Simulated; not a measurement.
# CH3AlFO2: results and run times by method

CH3AlFO2 has 8 atoms, and is taken here as neutral and with spin multiplicity 2. A run at the r²SCAN-D4/def2-SVP level (89 basis functions) took 1.4 s, on 2 threads of an Intel Xeon 6975P-C (Granite Rapids). Every run below took under ten seconds.

Neighbour distances include: Al–F 1.66 Å, Al–O 1.64 Å, Al–C 2.18 Å, C–O 1.17 Å. Single points, computed with an electronic-structure code. Settings: unrestricted. Each one ran with 2 threads of an Intel Xeon 6975P-C (Granite Rapids).

| Method | Basis | Energy (hartree) | Wall time | Notes |
| --- | --- | --- | --- | --- |
| r²SCAN-D4 | def2-SVP (89 functions) | −532.21703 | 1.4 s | no search from other starts |
| HF | STO-3G (32 functions) | −523.83106 | 0.16 s |  |

No cost ratio is given, since the runs differ in settings.

The r²SCAN-D4/def2-SVP run was launched with `dft run input.yaml --threads 2 --pin off --max-ram 4350MiB --events-out events.jsonl --progress --plain --runs-dir runs`.

Each time is the wall time of a single run on a host shared with other jobs, which makes it rough. The program was a development build of December 2026, and later builds may differ in speed. Unless noted, its times include a search for a lower state from other starts. The results hold for the settings shown, and need not be converged.
